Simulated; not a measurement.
# How long does RPA@PBE take for RePt5?

RePt5 has 6 atoms, and is taken here with a charge of +1 and with spin multiplicity 1. A run at the RPA@PBE/def2-TZVP level (240 basis functions) took 22 s, on 4 threads of an Arm Neoverse V2, building on an earlier run. Every run below took under a minute.

Neighbour distances: Pt–Pt 2.47 Å, Re–Pt 2.24 to 3.37 Å. Single points, computed with an electronic-structure code. Settings: def2-TZVP (240 functions); no search from other starts; core potential; started from an earlier run. Each run used 4 threads of an Arm Neoverse V2.

| Method | Energy (hartree) | Correlation energy (hartree) | HOMO–LUMO gap (eV) | Wall time | Notes |
| --- | --- | --- | --- | --- | --- |
| PBE-D4 | −675.24649 | – | 0.19 | 7.0 s | also forces |
| revPBE-D4 | −675.49084 | – | 0.21 | 6.5 s |  |
| r²SCAN-D4 | −675.22111 | – | 0.45 | 13 s |  |
| PBE0-D4 | −674.81360 | – | 1.75 | 15 s |  |
| r²SCAN0-D4 | −674.74677 | – | 1.93 | 18 s |  |
| PBE-QIDH | −673.78999 | – | – | 23 s | no frozen orbitals |
| MP2 | −672.22645 | −2.98394 | – | 14 s | no frozen orbitals |
| RPA@PBE | −672.66920 | −3.63873 | – | 22 s | no frozen orbitals |

No ratio to PBE-D4 is drawn for the higher levels, since the runs differ in settings.

The RPA@PBE run was launched with `dft run in.yaml --threads 4 --pin off --events-out ev --progress --plain --max-ram 4787MiB`.

Times are wall-clock times, each measured once on a host shared with other jobs, which makes it rough. The times of the program are those of a development build of December 2026. Results belong to these settings; their convergence is not shown here.
